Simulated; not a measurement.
# LiTa8O20 at 3 levels of theory: results, times and hardware

The system is a supercell of composition LiTa8O20 with a charge of −1 per cell. A run at the HSE06 level (29 atoms, 1×1×1 shifted k mesh) finished in 99 s, on 8 threads of an Intel Xeon Platinum 8375C (Ice Lake), building on an earlier run.

Cell: 29 atoms, edges of 12.505, 6.727 and 13.272 Å, angles of 68.6°, 30.1° and 81.3°, 16.82 Å³ per atom. Single points with forces, computed with an electronic-structure code. Settings: a 1×1×1 shifted k mesh; spin-polarised; total moment held. Each one ran with 8 threads of an Intel Xeon Platinum 8375C (Ice Lake).

| Method | Basis | Gap (eV) | Largest force (eV/Å) | Net moment (μB) | Wall time | Notes |
| --- | --- | --- | --- | --- | --- | --- |
| PBEsol | PAW (an earlier set), 550 eV | 0.09 | 0.015 | 2.00 | 11 s |  |
| r²SCAN | PAW (an earlier set), 500 eV | 0.24 | 0.174 | 2.00 | 22 s |  |
| HSE06 | PAW (an earlier set), 420 eV | 0.55 | 0.566 | 2.00 | 99 s | started from an earlier run; also populations, field gradients and analysis of states |

No ratio to PBEsol is drawn for r²SCAN or HSE06, since the runs differ in settings. At one k point in this cell, the results of HSE06 may be off.

The HSE06 run was launched with `dft run input.yaml --threads 8 --pin off --max-ram 19783MiB --backend cpu --events-out ev --progress --plain --runs-dir out`.

Each time is the wall time of a single run on a shared host, where other jobs can slow it. The program was a development build of December 2026, and later builds may differ in speed. With spin, its times can include a search for a lower state. Gaps lie between the cell's highest filled and lowest empty level on the k mesh. The 1×1×1 mesh is coarse, and a denser one would cost more. The results hold for the settings shown, and need not be converged.
